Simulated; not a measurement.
The cost of calculations on CH7OSSi

CH7OSSi (SMILES C[SiH]([OH2+])S) has 11 atoms, and is taken here with a charge of +1 and with spin multiplicity 1. A run at the CCSD(T)/def2-SVP level (99 basis functions) finished in 5.4 s, on 2 threads of an Arm Neoverse V1. Every run below took under ten seconds.

Neighbour distances include: Si–S 2.10 Å, Si–O 1.91 Å, Si–C 1.84 Å, S–H 1.36 Å. Single points, computed with an electronic-structure code. Hardware for each run: 2 threads of an Arm Neoverse V1.

Method   Basis                       Energy (hartree)  Correlation energy (hartree)  HOMO–LUMO gap (eV)  Wall time  Notes
PBE0     def2-TZVPD (229 functions)  −804.70570        –                             7.14                8.7 s      also forces
MP2      def2-TZVPP (244 functions)  −803.88734        −0.71791                      –                   5.1 s      12 frozen orbitals
CCSD(T)  def2-SVP (99 functions)     −803.41688        −0.63170                      –                   5.4 s      12 frozen orbitals

No ratio to PBE0/def2-TZVPD is drawn for MP2/def2-TZVPP or CCSD(T)/def2-SVP, since the runs differ in settings.

Another geometry was used too. Neighbour distances include: Si–S 2.12 Å, Si–O 2.01 Å, Si–C 1.88 Å, S–H 1.33 Å. Single point, run with an electronic-structure code. Settings: def2-SVP (99 functions); no search from other starts. r²SCAN-D4 took 1.8 s on 2 threads of an Arm Neoverse V1. Result: energy −804.59755 hartree.

The CCSD(T)/def2-SVP run was launched with:
    dft run input.yaml --threads 2 --pin off --max-ram 4350MiB --events-out events.jsonl --progress --plain --runs-dir runs

Each time is the wall time of a single run on a shared host, where other jobs can slow it. The program was a development build of December 2026, and later builds may differ in speed. Unless noted, its times include a search for a lower state from other starts. The results hold for the settings shown, and need not be converged.
